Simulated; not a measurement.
# What PBE and PBE0 cost for Al2SiO5

Al2SiO5 has 8 atoms, and is taken here as neutral and with spin multiplicity 3, which need not be its ground state. A run at the PBE0-D4/def2-TZVP level (266 basis functions) took 59 s, on 4 threads of an Arm Neoverse V1. Every run below took under a minute.

Neighbour distances: Al–Si 2.41 Å, Si–O 1.54 to 1.70 Å, Al–O 1.62 to 1.77 Å. Single points, run with an electronic-structure code. Settings: def2-TZVP (266 functions); unrestricted; no search from other starts. Each run used 4 threads of an Arm Neoverse V1.

| Method | Energy (hartree) | Wall time | Notes |
| --- | --- | --- | --- |
| PBE-D4 | −1150.07232 | 18 s | started from an earlier run |
| r²SCAN-D4 | −1150.61680 | 45 s | started from an earlier run |
| PBE0-D4 | −1150.11537 | 59 s |  |

No ratio to PBE-D4 is drawn for r²SCAN-D4 or PBE0-D4, because of different settings or a start from an earlier run.

The PBE0-D4 run was launched with `dft run in.yaml --threads 4 --pin off --events-out ev --progress --plain --max-ram 4787MiB`.

Each time is the wall time of a single run on a shared host, where other jobs can slow it. The times of the program are those of a development build of December 2026. Results belong to these settings; their convergence is not shown here.
